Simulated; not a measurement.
# Si8F8: results and run times by method

Si8F8 has 16 atoms, and is taken here with a charge of +1 and with spin multiplicity 2. A run at the PBE0-D4/def2-SVP level (256 basis functions) took 32 s, on 4 threads of an Intel Xeon Platinum 8259CL (Cascade Lake).

Neighbour distances: Si–Si 2.30 to 2.49 Å, Si–F 1.62 to 1.63 Å. Single points, computed with an electronic-structure code. Settings: def2-SVP (256 functions); unrestricted; no search from other starts. Hardware for each run: 4 threads of an Intel Xeon Platinum 8259CL (Cascade Lake).

| Method | Energy (hartree) | Wall time | Notes |
| --- | --- | --- | --- |
| PBE-D4 | −3111.59001 | 36 s | started from an earlier run |
| PBE0-D4 | −3111.75707 | 32 s |  |

No cost ratio is given, since the runs differ in settings.

The PBE0-D4 run was launched with `dft run in.yaml --threads 4 --pin off --events-out ev --progress --plain --max-ram 6963MiB`.

Each time is the wall time of a single run on a host shared with other jobs, which makes it rough. The program was a development build of December 2026, and later builds may differ in speed. The results hold for the settings shown, and need not be converged.
